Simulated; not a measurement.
# C12H16Hf6O32: results and run times by method

C12H16Hf6O32 has 66 atoms, and is taken here with a charge of +1 and with spin multiplicity 2. A run at the PBE0-D4/def2-TZVP level (1700 basis functions) finished in 50 s, on one NVIDIA H100 GPU and 11 threads of an AMD EPYC 7R13 (Zen 3).

Neighbour distances include: Hf–Hf 3.54 Å, Hf–O 2.07 to 2.27 Å, C–O 1.26 Å, O–H 0.97 Å. Single points, computed with an electronic-structure code. Settings: def2-TZVP (1700 functions); unrestricted; no search from other starts; density fitting; core potential. Hardware for each run: one NVIDIA H100 GPU and 11 threads of an AMD EPYC 7R13 (Zen 3).
- PBE-D4 (started from an earlier run): 23 s; energy −3162.58418 hartree
- PBE0-D4: 50 s; energy −3162.28567 hartree
- r²SCANh-D4 (started from an earlier run): 43 s; energy −3163.95664 hartree

No ratio to PBE-D4 is drawn for PBE0-D4 or r²SCANh-D4, because of different settings or a start from an earlier run.

The PBE0-D4 run was launched with `dft run in.yaml --threads 11 --pin off --events-out ev --progress --plain --max-ram 174080MiB --backend cuda --devices 0, --max-vram 75GiB`.

Each time is the wall time of a single run on a shared host, where other jobs can slow it. The program was a development build of December 2026, and later builds may differ in speed. The results hold for the settings shown, and need not be converged.
